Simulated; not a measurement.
The cost of calculations on AlSi3H6F

AlSi3H6F has 11 atoms, and is taken here as neutral and with spin multiplicity 1. A run at the r²SCAN-D4/def2-SVP level (116 basis functions) finished in 1.4 s, on 2 threads of an Intel Xeon 6975P-C (Granite Rapids). Every run below took under ten seconds.

Neighbour distances include: Si–Si 2.28 to 2.33 Å, Al–Si 2.47 Å, Al–F 1.68 Å, Si–H 1.47 to 1.51 Å. Single points, run with an electronic-structure code. Each run used 2 threads of an Intel Xeon 6975P-C (Granite Rapids).

Method     Basis                     Energy (hartree)  HOMO–LUMO gap (eV)  Wall time  Notes
r²SCAN-D4  def2-SVP (116 functions)  −1213.70536       1.21                1.4 s      no search from other starts
HF         STO-3G (47 functions)     −1197.18801       –                   0.24 s

No ratio is drawn from the two times, since the runs differ in settings.

The r²SCAN-D4/def2-SVP run was launched with:
    dft run input.yaml --threads 2 --pin off --max-ram 4350MiB --events-out events.jsonl --progress --plain --runs-dir runs

Times are wall-clock times, each measured once on a host shared with other jobs, which makes it rough. The times of the program are those of a development build of December 2026. Unless noted, its times include a search for a lower state from other starts. Results belong to these settings; their convergence is not shown here.
